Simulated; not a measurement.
# How long does r²SCAN take for LiCuCl3?

The system is a crystal of composition LiCuCl3. A run at the r²SCAN level (10 atoms, 6×6×8 k mesh) took 21 min, on 1 thread of an Arm Neoverse N1.

Cell: 10 atoms, space group P6_3/mmc, edges of 6.626, 6.626 and 5.898 Å, angles of 90°, 90° and 120°, 22.42 Å³ per atom. Single points with forces, stress, bands on a path, DOS, Bader charges, populations and fields on a grid, computed with an electronic-structure code. Settings: a 6×6×8 k mesh; spin-polarised. Hardware for each run: 1 thread of an Arm Neoverse N1.

| Method | Basis | Gap (eV) | Pressure (GPa) | Largest force (eV/Å) | Net moment (μB) | Wall time | Notes |
| --- | --- | --- | --- | --- | --- | --- | --- |
| PBE | PAW, 420 eV | none | 0.0 | 0.000 | 1.89 | 8.3 min | started from an earlier run |
| r²SCAN | PAW, 500 eV | none | −1.0 | 0.175 | 2.00 | 21 min |  |

No cost ratio is given, since the runs differ in settings.

The r²SCAN run was launched with `dft run input.yaml --threads 1 --pin off --max-ram 2560MiB --backend cpu --events-out ev --progress --plain --runs-dir out`.

Each time is the wall time of a single run on a shared host, where other jobs can slow it. The times of the program are those of a development build of December 2026. With spin, its times can include a search for a lower state. Some runs may not have reached the lowest state. Results belong to these settings; their convergence is not shown here.
